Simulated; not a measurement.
# What PBEsol and HSE06 cost for In3Al5As8

The system is a periodic cell of composition In3Al5As8. A run at the HSE06 level (64 atoms, 1×1×1 shifted k mesh) took 89 s, on one NVIDIA H100 GPU and 4 threads of an AMD EPYC 7R13 (Zen 3). Every run below took under five minutes.

Cell: 64 atoms, space group Cc, edges of 11.640 Å, angles of 90°, 24.64 Å³ per atom. Single point with forces, populations and analysis of states, run with an electronic-structure code. Settings: plane waves to 420 eV with PAW; a 1×1×1 shifted k mesh; no spin polarisation; symmetry off. HSE06 took 89 s on one NVIDIA H100 GPU and 4 threads of an AMD EPYC 7R13 (Zen 3). Result: gap 2.66 eV, largest force 0.041 eV/Å.

Starting cell: 64 atoms, space group P1, edges of 11.662 Å, angles of 90°, 24.78 Å³ per atom. Relaxation of the atoms and part of the cell, run with an electronic-structure code. Further output: populations. Settings: plane waves to 420 eV with PAW; a 1×1×1 shifted k mesh; no spin polarisation; symmetry off. PBEsol took 29 s on one NVIDIA H100 GPU and 4 threads of an AMD EPYC 7R13 (Zen 3). Result: relaxed volume 24.64 Å³/atom, gap 1.81 eV.

The HSE06 run was launched with `dft run in.yaml --threads 4 --pin off --max-ram 61750MiB --runs-dir r --events-out ev --progress --plain --backend cuda --devices 0, --max-vram 37GiB`.

Each time is the wall time of a single run on a shared host, where other jobs can slow it. Other jobs may have used the GPU too. The times of the program are those of a development build of December 2026. Gaps are read on the k mesh, which can miss the band edges. Results belong to these settings; their convergence is not shown here.
